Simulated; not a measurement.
# CH6OSi: results and run times by method

CH6OSi (SMILES C[SiH][OH2+]) has 9 atoms, and is taken here with a charge of +1 and with spin multiplicity 2. A run at the CCSD(T)/def2-SVP level (76 basis functions) needed 5.4 s, on 1 thread of an Intel Xeon 6975P-C (Granite Rapids).

Neighbour distances include: Si–O 1.91 Å, Si–C 1.86 Å, Si–H 1.49 Å, O–H 0.98 Å. Single points, run with an electronic-structure code. Settings: unrestricted. Each one ran with 1 thread of an Intel Xeon 6975P-C (Granite Rapids).
- PBE0 (def2-TZVPD, 174 functions; also forces): 5.1 s; energy −405.93958 hartree
- MP2 (def2-TZVPP, 188 functions; 7 frozen orbitals): 3.3 s; energy −405.47685 hartree, correlation energy −0.51880 hartree
- CCSD(T) (def2-SVP, 76 functions; 7 frozen orbitals): 5.4 s; energy −405.17872 hartree, correlation energy −0.46366 hartree

No ratio to PBE0/def2-TZVPD is drawn for MP2/def2-TZVPP or CCSD(T)/def2-SVP, since the runs differ in settings.

Another geometry was used too. Neighbour distances include: Si–O 1.99 Å, Si–C 1.88 Å, Si–H 1.45 Å, O–H 0.97 Å. Single point, run with an electronic-structure code. Settings: def2-SVP (76 functions); unrestricted; no search from other starts. r²SCAN-D4 took 1.4 s on 1 thread of an Intel Xeon 6975P-C (Granite Rapids). Result: energy −405.85891 hartree.

The CCSD(T)/def2-SVP run was launched with `dft run input.yaml --threads 1 --pin off --max-ram 2610MiB --events-out events.jsonl --progress --plain --runs-dir runs`.

Times are wall-clock times, each measured once on a host shared with other jobs, which makes it rough. The program was a development build of December 2026, and later builds may differ in speed. Unless noted, its times include a search for a lower state from other starts. Results belong to these settings; their convergence is not shown here.
